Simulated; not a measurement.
# What r²SCAN and CCSD(T) cost for C4H8ClGeN

C4H8ClGeN (SMILES [NH2][GeH]1[CH2]C=C(Cl)[CH2]1) has 15 atoms, and is taken here as neutral and with spin multiplicity 1. A run at the CCSD(T)/def2-SVP level (160 basis functions) took 59 s, on 4 threads of an Arm Neoverse V1.

Neighbour distances include: Ge–N 1.84 Å, Ge–C 1.97 to 1.99 Å, C–Cl 1.75 Å, C–C 1.35 to 1.50 Å. Single points, run with an electronic-structure code. Each one ran with 4 threads of an Arm Neoverse V1.
- MP2 (def2-TZVPP, 357 functions; 19 frozen orbitals): 18 s; energy −2746.85679 hartree, correlation energy −1.31983 hartree
- CCSD(T) (def2-SVP, 160 functions; 19 frozen orbitals): 59 s; energy −2746.04271 hartree, correlation energy −1.16918 hartree

No cost ratio is given, since the runs differ in settings.

Another geometry was used too. Neighbour distances include: Ge–N 1.83 Å, Ge–C 1.98 Å, C–Cl 1.74 Å, C–C 1.32 to 1.50 Å. Single point, computed with an electronic-structure code. Settings: def2-SVP (160 functions); no search from other starts. r²SCAN-D4 took 2.8 s on 4 threads of an Arm Neoverse V1. Result: energy −2748.47526 hartree.

The CCSD(T)/def2-SVP run was launched with `dft run input.yaml --threads 4 --pin off --max-ram 7830MiB --events-out events.jsonl --progress --plain --runs-dir runs`.

Each time is the wall time of a single run on a shared host, where other jobs can slow it. The times of the program are those of a development build of December 2026. Unless noted, its times include a search for a lower state from other starts. Results belong to these settings; their convergence is not shown here.
